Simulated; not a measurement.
# What HF and r²SCAN cost for Si3NH3

Si3NH3 (SMILES N1[Si]#[Si][SiH2]1) has 7 atoms, and is taken here as neutral and with spin multiplicity 1. A run at the r²SCAN-D4/def2-SVP level (83 basis functions) took 1.3 s, on 2 threads of an Intel Xeon Platinum 8488C (Sapphire Rapids). Every run below took under ten seconds.

Neighbour distances: Si–Si 2.32 to 2.34 Å, Si–N 1.75 to 1.76 Å, Si–H 1.48 Å, N–H 1.01 Å. Single points, computed with an electronic-structure code. Hardware for each run: 2 threads of an Intel Xeon Platinum 8488C (Sapphire Rapids).
- r²SCAN-D4 (def2-SVP, 83 functions; no search from other starts): 1.3 s; energy −924.53851 hartree, HOMO–LUMO gap 1.02 eV
- HF (STO-3G, 35 functions): 0.16 s; energy −912.19986 hartree

No ratio is drawn from the two times, since the runs differ in settings.

The r²SCAN-D4/def2-SVP run was launched with `dft run input.yaml --threads 2 --pin off --max-ram 4350MiB --events-out events.jsonl --progress --plain --runs-dir runs`.

Each time is the wall time of a single run on a shared host, where other jobs can slow it. The program was a development build of December 2026, and later builds may differ in speed. Unless noted, its times include a search for a lower state from other starts. Results belong to these settings; their convergence is not shown here.
